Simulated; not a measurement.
# Si48C47H at 3 levels of theory: results, times and hardware

The system is a supercell of composition Si48C47H. A run at the HSE06 level (96 atoms, 1×1×1 shifted k mesh) finished in 40 s, on one NVIDIA H100 GPU and 4 threads of an AMD EPYC 7R13 (Zen 3), building on an earlier run. Every run below took under a minute.

Cell: 96 atoms, edges of 10.718, 10.718 and 10.129 Å, angles of 90°, 90° and 120°, 10.50 Å³ per atom. Single points with forces, computed with an electronic-structure code. Settings: spin-polarised; total moment held. Hardware for each run: one NVIDIA H100 GPU and 4 threads of an AMD EPYC 7R13 (Zen 3).
- PBE (plane waves to 420 eV with PAW (an earlier set); 2×2×2 shifted mesh; started from an earlier run; also populations, field gradients and analysis of states): 17 s; gap 0.52 eV, largest force 0.050 eV/Å, net moment 1.00 μB
- r²SCAN (plane waves to 500 eV with PAW (an earlier set); 1×1×1 shifted mesh): 3.6 s; gap 0.99 eV, largest force 0.186 eV/Å, net moment 1.00 μB
- HSE06 (plane waves to 420 eV with PAW (an earlier set); 1×1×1 shifted mesh; started from an earlier run; also populations, field gradients and analysis of states): 40 s; largest force 0.187 eV/Å

No ratio to PBE is drawn for r²SCAN or HSE06, since the runs differ in settings. At one k point in this cell, the results of HSE06 may be off.

Each time is the wall time of a single run on a shared host, where other jobs can slow it. Other jobs may have used the GPU too. The times of the program are those of a development build of December 2026. With spin, its times can include a search for a lower state. Gaps lie between the cell's highest filled and lowest empty level on the k mesh. The results hold for the settings shown, and need not be converged.
